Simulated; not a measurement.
What PBE and r²SCAN cost for RbWSbO6

The system is a crystal of composition RbWSbO6. A run at the r²SCAN level (18 atoms, 4×4×4 k mesh) finished in 2.5 min, on 1 thread of an AMD EPYC 7R43 (Zen 3). Every run below took under five minutes.

Cell: 18 atoms, space group Ima2, edges of 7.387 Å, angles of 120.7°, 89.6° and 119.7°, 15.78 Å³ per atom. Single points with forces, stress, populations and field gradients, computed with an electronic-structure code. Settings: a 4×4×4 k mesh; no spin polarisation. Each run used 1 thread of an AMD EPYC 7R43 (Zen 3).

Method  Basis        Gap (eV)  Pressure (GPa)  Largest force (eV/Å)  Wall time  Notes
PBE     PAW, 420 eV  2.52      −2.6            0.724                 72 s
r²SCAN  PAW, 500 eV  2.97      −7.8            0.857                 2.5 min    also fields on a grid

No ratio is drawn from the two times, since the runs differ in settings. The forces show that the atoms are well away from equilibrium.

The r²SCAN run was launched with:
    dft run input.yaml --threads 1 --pin off --max-ram 2560MiB --backend cpu --events-out ev --progress --plain --runs-dir out

Each time is the wall time of a single run on a host shared with other jobs, which makes it rough. The program was a development build of December 2026, and later builds may differ in speed. Gaps are read on the k mesh, which can miss the band edges. The results hold for the settings shown, and need not be converged.
